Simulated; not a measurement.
# The cost of calculations on C3H7AlBN

C3H7AlBN (SMILES B[CH](C#N)[AlH][CH3]) has 13 atoms, and is taken here as neutral and with spin multiplicity 1. A run at the r²SCAN-D4/def2-SVP level (123 basis functions) needed 1.3 s, on 2 threads of an Intel Xeon 6975P-C (Granite Rapids). Every run below took under ten seconds.

Neighbour distances include: Al–C 1.98 to 2.06 Å, C–N 1.15 Å, C–C 1.42 Å, B–C 1.53 Å. Single points, computed with an electronic-structure code. Each run used 2 threads of an Intel Xeon 6975P-C (Granite Rapids).

| Method | Basis | Energy (hartree) | HOMO–LUMO gap (eV) | Wall time | Notes |
| --- | --- | --- | --- | --- | --- |
| r²SCAN-D4 | def2-SVP (123 functions) | −440.15261 | 4.04 | 1.3 s | no search from other starts |
| HF | STO-3G (41 functions) | −433.42221 | – | 0.14 s |  |

No cost ratio is given, since the runs differ in settings.

The r²SCAN-D4/def2-SVP run was launched with `dft run input.yaml --threads 2 --pin off --max-ram 5220MiB --events-out events.jsonl --progress --plain --runs-dir runs`.

Times are wall-clock times, each measured once on a shared host, where other jobs can slow it. The times of the program are those of a development build of December 2026. Unless noted, its times include a search for a lower state from other starts. Results belong to these settings; their convergence is not shown here.
